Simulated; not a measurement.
The cost of calculations on CH5BrOSi2

CH5BrOSi2 (SMILES [SiH3]C1(Br)O[SiH2]1) has 10 atoms, and is taken here as neutral and with spin multiplicity 1. A run at the CCSD(T)/def2-TZVPP level (264 basis functions) finished in 5.3 min, on 4 threads of an Arm Neoverse V2. Every run below took under ten minutes.

Neighbour distances include: C–Br 1.96 Å, Si–O 1.67 Å, Si–C 1.81 to 1.88 Å, C–O 1.44 Å. Single points, computed with an electronic-structure code. Hardware for each run: 4 threads of an Arm Neoverse V2.

Method     Basis                       Energy (hartree)  Correlation energy (hartree)  HOMO–LUMO gap (eV)  Dipole (D)  Wall time  Notes
LDA        def2-TZVPP (264 functions)  −3262.72596       –                             4.04                –           1.7 s
BLYP-D4    def2-TZVPP (264 functions)  −3269.52777       –                             4.06                –           2.9 s
B97M-V     def2-TZVPP (264 functions)  −3268.88535       –                             4.56                –           13 s
r²SCAN-D4  def2-TZVPP (264 functions)  −3269.39372       –                             4.55                2.55        7.5 s      also forces
HSE06-D4   def2-TZVPP (264 functions)  −3268.83933       –                             5.33                –           6.0 s
PBE0-D4    def2-TZVPP (264 functions)  −3268.85408       –                             6.10                –           4.8 s
ωB97X-V    def2-TZVPP (264 functions)  −3269.15491       –                             10.43               –           12 s
PBE-QIDH   def2-TZVPP (264 functions)  −3268.34928       –                             –                   –           9.0 s      21 frozen orbitals
MP2        def2-QZVPP (493 functions)  −3267.31925       −1.28839                      –                   –           38 s       21 frozen orbitals
RPA@PBE    def2-TZVPP (264 functions)  −3267.38490       −1.50571                      –                   –           6.5 s      21 frozen orbitals
CCSD(T)    def2-TZVPP (264 functions)  −3266.95909       −1.00126                      –                   –           5.3 min    21 frozen orbitals

At the same numerical settings on the same kind of machine, PBE-QIDH/def2-TZVPP took about 5.3 times as long as LDA/def2-TZVPP, RPA@PBE/def2-TZVPP about 3.8 times and CCSD(T)/def2-TZVPP about 190 times. No ratio to LDA/def2-TZVPP is drawn for r²SCAN-D4/def2-TZVPP or MP2/def2-QZVPP, since the runs differ in settings.

The CCSD(T)/def2-TZVPP run was launched with:
    dft run in.yaml --threads 4 --pin off --events-out ev --progress --plain --max-ram 10444MiB

Each time is the wall time of a single run on a shared host, where other jobs can slow it. The times of the program are those of a development build of December 2026. Unless noted, its times include a search for a lower state from other starts. Results belong to these settings; their convergence is not shown here.
